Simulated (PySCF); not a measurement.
C5H9BO2S: results and run times by method

C5H9BO2S (SMILES CC(=S)C1CCOBO1) has 18 atoms, and is taken here as neutral and with spin multiplicity 1. An NMR calculation at the PBE0/pcSseg-1 level (205 basis functions) finished in 76 s in PySCF, on 1 thread of an Arm Neoverse N1. Every run below took under five minutes.

Neighbour distances include: C–S 1.63 Å, C–O 1.41 Å, B–O 1.35 to 1.36 Å, C–C 1.49 to 1.53 Å. NMR calculations, computed with PySCF 2.14.0 (with in-house routines). Settings: pcSseg-1 (205 functions); density fitting. Each run used 1 thread of an Arm Neoverse N1.

Method  Mean C shielding (ppm)  Mean H shielding (ppm)  HOMO–LUMO gap (eV)  Wall time  Notes
PBE     77.7                    27.76                   2.27                82 s
PBE0    81.1                    27.81                   4.51                76 s       continuum solvent, chloroform; also field gradients and a triplet excitation

No ratio is drawn from the two times, since the runs differ in settings.

Times are wall-clock times, each measured once on a host shared with other jobs, which makes it rough. The results hold for the settings shown, and need not be converged.
